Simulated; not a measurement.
MoIr3: results and run times by method

The system is a crystal of composition MoIr3. A relaxation of cell and atoms at the r²SCAN level (4 atoms, 4×4×4 k mesh) needed 6.2 s, on 1 thread of an AMD EPYC 9R45 (Zen 5). Every run below took under ten seconds.

Starting cell: 4 atoms, space group Pm-3m, edges of 3.839 Å, angles of 90°, 14.14 Å³ per atom. Relaxations of cell and atoms, run with an electronic-structure code. Settings: a 4×4×4 k mesh; no spin polarisation.

Method  Basis        Relaxed volume (Å³/atom)  Gap (eV)  Wall time  Hardware
PBE     PAW, 420 eV  14.68                     none      6.8 s      1 thread, Arm Neoverse V2
r²SCAN  PAW, 500 eV  14.41                     none      6.2 s      1 thread, AMD EPYC 9R45 (Zen 5)

No ratio is drawn from the two times, since the runs differ in hardware and settings.

The r²SCAN run was launched with:
    dft run input.yaml --threads 1 --pin off --max-ram 3072MiB --backend cpu --events-out ev --progress --plain --runs-dir out

Times are wall-clock times, each measured once on a host shared with other jobs, which makes it rough. The program was a development build of December 2026, and later builds may differ in speed. The results hold for the settings shown, and need not be converged.
